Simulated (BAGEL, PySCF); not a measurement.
# The cost of calculations on C3H6S

C3H6S has 10 atoms, and is taken here with a charge of +1 and with spin multiplicity 2. A run at the r²SCAN/ANO-RCC-VDZP level (90 basis functions) needed 84 s in PySCF, on 1 thread of an Arm Neoverse V2. Every run below took under five minutes.

Neighbour distances: C–S 1.74 to 1.80 Å, C–C 1.33 Å, C–H 1.08 to 1.09 Å. Single point, computed with PySCF 2.14.0. Settings: ANO-RCC-VDZP (90 functions); unrestricted; sfX2C. r²SCAN took 84 s on 1 thread of an Arm Neoverse V2. Result: energy −516.87779 hartree.

The geometry is the same as above. Single point, computed with BAGEL 1.2.2. Settings: def2-SVP (90 functions); restricted open-shell; density fitting with qzvpp-jkfit. HF took 3.3 s on 1 thread of an Arm Neoverse V2. Result: energy −514.10276 hartree.

The r²SCAN/ANO-RCC-VDZP run was launched with `OMP_NUM_THREADS=1 python job.py`.

Each time is the wall time of a single run on a shared host, where other jobs can slow it. Results belong to these settings; their convergence is not shown here.
